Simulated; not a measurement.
# C2H9FSi2: results and run times by method

C2H9FSi2 (SMILES C[SiH2][SiH2]CF) has 14 atoms, and is taken here as neutral and with spin multiplicity 1. A run at the CCSD(T)/def2-TZVPP level (303 basis functions) took 15 min, on 4 threads of an Arm Neoverse V1.

Neighbour distances include: Si–Si 2.34 Å, Si–C 1.88 to 1.90 Å, C–F 1.39 Å, Si–H 1.49 Å. Single points, computed with an electronic-structure code. Each one ran with 4 threads of an Arm Neoverse V1.

| Method | Basis | Energy (hartree) | Correlation energy (hartree) | HOMO–LUMO gap (eV) | Dipole (D) | Wall time | Notes |
| --- | --- | --- | --- | --- | --- | --- | --- |
| LDA | def2-TZVPP (303 functions) | −756.79054 | – | 5.79 | – | 1.8 s |  |
| revPBE-D4 | def2-TZVPP (303 functions) | −760.39253 | – | 5.97 | – | 2.7 s |  |
| B97M-V | def2-TZVPP (303 functions) | −760.36112 | – | 6.34 | – | 12 s |  |
| r²SCAN-D4 | def2-TZVPP (303 functions) | −760.39856 | – | 6.50 | 1.55 | 6.0 s | also forces |
| HF | def2-TZVPD (281 functions) | −758.36818 | – | – | 1.73 | 4.7 s | also forces |
| HSE06-D4 | def2-TZVPP (303 functions) | −760.08720 | – | 7.13 | – | 4.7 s |  |
| PBE0-D4 | def2-TZVPP (303 functions) | −760.11064 | – | 7.90 | – | 4.3 s |  |
| r²SCAN0-D4 | def2-TZVPP (303 functions) | −760.37265 | – | 8.26 | – | 7.0 s |  |
| PBE-QIDH | def2-TZVPP (303 functions) | −759.90755 | – | – | – | 8.0 s | 13 frozen orbitals |
| MP2 | def2-QZVPP (581 functions) | −759.31328 | −0.91768 | – | – | 39 s | 13 frozen orbitals |
| RPA@PBE | def2-TZVPP (303 functions) | −759.77946 | −1.47653 | – | – | 7.5 s | 13 frozen orbitals |
| CCSD(T) | def2-TZVPP (303 functions) | −759.31909 | −0.94945 | – | – | 15 min | 13 frozen orbitals |

With matching settings and hardware, PBE-QIDH/def2-TZVPP took about 4.6 times as long as LDA/def2-TZVPP, RPA@PBE/def2-TZVPP about 4.3 times and CCSD(T)/def2-TZVPP about 510 times. No ratio to LDA/def2-TZVPP is drawn for r²SCAN-D4/def2-TZVPP or MP2/def2-QZVPP, since the runs differ in settings.

The CCSD(T)/def2-TZVPP run was launched with `dft run in.yaml --threads 4 --pin off --events-out ev --progress --plain --max-ram 10444MiB`.

Each time is the wall time of a single run on a shared host, where other jobs can slow it. The program was a development build of December 2026, and later builds may differ in speed. Unless noted, its times include a search for a lower state from other starts. Results belong to these settings; their convergence is not shown here.
